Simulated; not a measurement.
# How long does r²SCAN take for Si2H5OF?

Si2H5OF (SMILES [OH2+][SiH](F)[SiH2]) has 9 atoms, and is taken here with a charge of +1 and with spin multiplicity 2. A run at the r²SCAN-D4/def2-SVP level (89 basis functions) took 6.6 s, on 1 thread of an Arm Neoverse V2. Every run below took under ten seconds.

Neighbour distances include: Si–Si 2.28 Å, Si–F 1.60 Å, Si–O 2.08 Å, Si–H 1.46 Å. Single points, computed with an electronic-structure code. Settings: unrestricted. Each one ran with 1 thread of an Arm Neoverse V2.

| Method | Basis | Energy (hartree) | Wall time | Notes |
| --- | --- | --- | --- | --- |
| r²SCAN-D4 | def2-SVP (89 functions) | −756.33880 | 6.6 s | no search from other starts |
| HF | STO-3G (33 functions) | −745.80344 | 0.28 s |  |

No cost ratio is given, since the runs differ in settings.

The r²SCAN-D4/def2-SVP run was launched with `dft run input.yaml --threads 1 --pin off --max-ram 2610MiB --events-out events.jsonl --progress --plain --runs-dir runs`.

Times are wall-clock times, each measured once on a host shared with other jobs, which makes it rough. The times of the program are those of a development build of December 2026. Unless noted, its times include a search for a lower state from other starts. Results belong to these settings; their convergence is not shown here.
